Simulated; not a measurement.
# How long does CCSDT(Q) take for GeSiNH?

GeSiNH has 4 atoms, and is taken here with a charge of +1 and with spin multiplicity 4, which need not be its ground state. A run at the CCSDT(Q)/cc-pVDZ level (64 basis functions) needed 2.0 min, on 1 thread of an Arm Neoverse V1. Every run below took under five minutes.

Neighbour distances: Ge–Si 2.51 Å, Ge–N 2.08 Å, Si–N 1.63 Å, N–H 1.01 Å. Single points, computed with an electronic-structure code. Settings: cc-pVDZ (64 functions); unrestricted. Each one ran with 1 thread of an Arm Neoverse V1.

| Method | Energy (hartree) | Correlation energy (hartree) | Wall time | Notes |
| --- | --- | --- | --- | --- |
| PBE | −2420.88455 | – | 11 s |  |
| r²SCAN | −2421.33482 | – | 17 s |  |
| HF | −2418.93760 | – | 11 s |  |
| HSE06 | −2420.94928 | – | 6.0 s |  |
| PBE0 | −2420.95646 | – | 5.5 s |  |
| ωB97M-V | −2421.25661 | – | 22 s |  |
| B2PLYP | −2420.81161 | – | 15 s | 20 frozen orbitals |
| MP2 | −2419.20645 | −0.26885 | 12 s | 20 frozen orbitals; also forces |
| RPA@PBE | −2419.37906 | −0.49432 | 15 s | 20 frozen orbitals |
| CCSD(T) | −2419.25451 | −0.31691 | 40 s | 20 frozen orbitals |
| CCSDT(Q) | −2419.25825 | −0.32064 | 2.0 min | 20 frozen orbitals |

No ratio to PBE is drawn for the higher levels, because of different settings or searches for a lower state. CCSDT(Q) lies 3.74 millihartree below CCSD(T). The T1 diagnostic reaches 0.053, so coupled cluster is less dependable here than usual.

The CCSDT(Q) run was launched with `dft run in.yaml --threads 1 --pin off --events-out ev --progress --plain --max-ram 2393MiB`.

Times are wall-clock times, each measured once on a shared host, where other jobs can slow it. The program was a development build of December 2026, and later builds may differ in speed. Unless noted, its times include a search for a lower state from other starts. The results hold for the settings shown, and need not be converged.
